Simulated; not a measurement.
# AlH3OCl: results and run times by method

AlH3OCl has 6 atoms, and is taken here as neutral and with spin multiplicity 2. A geometry optimisation at the PBE0-D4/6-31G* level (59 basis functions) took 2.0 min, on 1 thread of an Intel Xeon 6975P-C (Granite Rapids).

Neighbour distances at the start: O–Cl 1.65 Å, Al–H 1.61 Å, O–H 0.97 Å. No bond of normal length joins AlH2 and HOCl, which come within 3.43 Å. Geometry optimisation, computed with an electronic-structure code. Settings: 6-31G* (59 functions); unrestricted. PBE0-D4 took 2.0 min on 1 thread of an Intel Xeon 6975P-C (Granite Rapids). Result: energy −779.29810 hartree, dipole 0.85 D.

Neighbour distances at the start: O–Cl 1.67 Å, Al–H 1.62 Å, O–H 0.99 Å. No bond of normal length joins AlH2 and HOCl, which come within 3.42 Å. Geometry optimisation, computed with an electronic-structure code. Settings: 6-31G* (59 functions); unrestricted. PBE-D4 took 2.2 min on 1 thread of an Arm Neoverse N1. Result: energy −779.21547 hartree, dipole 1.76 D.

The PBE0-D4 run was launched with `dft run input.yaml --threads 1 --pin off --max-ram 2048MiB --backend cpu --events-out ev --progress --plain --runs-dir out`.

Each time is the wall time of a single run on a shared host, where other jobs can slow it. The program was a development build of December 2026, and later builds may differ in speed. Unless noted, its times include a search for a lower state from other starts. Results belong to these settings; their convergence is not shown here.
